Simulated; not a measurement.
CH3AlSSi at 6 levels of theory: results, times and hardware

CH3AlSSi (SMILES [SH][Al]1[CH]=[SiH]1) has 7 atoms, and is taken here as neutral and with spin multiplicity 1. A run at the CCSD(T)/def2-TZVPP level (199 basis functions) finished in 43 s, on 2 threads of an Arm Neoverse V2. Every run below took under a minute.

Neighbour distances include: Al–S 2.18 Å, Al–Si 2.26 Å, Si–C 1.76 Å, Al–C 1.88 Å. Single points, run with an electronic-structure code. Settings: def2-TZVPP (199 functions). Each one ran with 2 threads of an Arm Neoverse V2.

Method     Energy (hartree)  Correlation energy (hartree)  HOMO–LUMO gap (eV)  Wall time  Notes
PBE-D4     −969.53721        –                             –                   2.4 s
r²SCAN-D4  −969.93569        –                             –                   5.5 s
B3LYP-D4   −970.10554        –                             –                   3.2 s
PBE0-D4    −969.61878        –                             5.48                3.6 s
ωB97M-V    −969.95835        –                             –                   12 s
CCSD(T)    −968.59101        −0.59128                      –                   43 s       16 frozen orbitals

At the same numerical settings on the same kind of machine, r²SCAN-D4 took about 2.3 times as long as PBE-D4, ωB97M-V about 5.1 times and CCSD(T) about 18 times.

The CCSD(T) run was launched with:
    dft run in.yaml --threads 2 --pin off --events-out ev --progress --plain --max-ram 4352MiB

Each time is the wall time of a single run on a shared host, where other jobs can slow it. The times of the program are those of a development build of December 2026. Unless noted, its times include a search for a lower state from other starts. The results hold for the settings shown, and need not be converged.
